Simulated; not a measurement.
# What BLYP and B3LYP cost for BPH5Cl

BPH5Cl has 8 atoms, and is taken here as neutral and with spin multiplicity 1. A geometry optimisation at the B3LYP-D4/def2-SVP level (75 basis functions) took 24 s, on 1 thread of an Arm Neoverse V2.

Neighbour distances at the start: B–P 1.91 Å, Cl–H 1.34 Å, P–H 1.42 Å, B–H 1.20 Å. No bond of normal length joins BPH4 and HCl, which come within 2.62 Å. Geometry optimisation, computed with an electronic-structure code. Settings: def2-SVP (75 functions). B3LYP-D4 took 24 s on 1 thread of an Arm Neoverse V2. Result: energy −829.15686 hartree, dipole 2.27 D.

Neighbour distances at the start: B–P 1.91 Å, Cl–H 1.34 Å, P–H 1.43 Å, B–H 1.21 Å. No bond of normal length joins BPH4 and HCl, which come within 2.62 Å. Geometry optimisation, computed with an electronic-structure code. Settings: def2-SVP (75 functions). BLYP took 37 s on 1 thread of an Arm Neoverse N1. Result: energy −829.06616 hartree, dipole 2.50 D.

The B3LYP-D4 run was launched with `dft run input.yaml --threads 1 --pin off --max-ram 2048MiB --backend cpu --events-out ev --progress --plain --runs-dir out`.

Times are wall-clock times, each measured once on a host shared with other jobs, which makes it rough. The program was a development build of December 2026, and later builds may differ in speed. Unless noted, its times include a search for a lower state from other starts. Results belong to these settings; their convergence is not shown here.
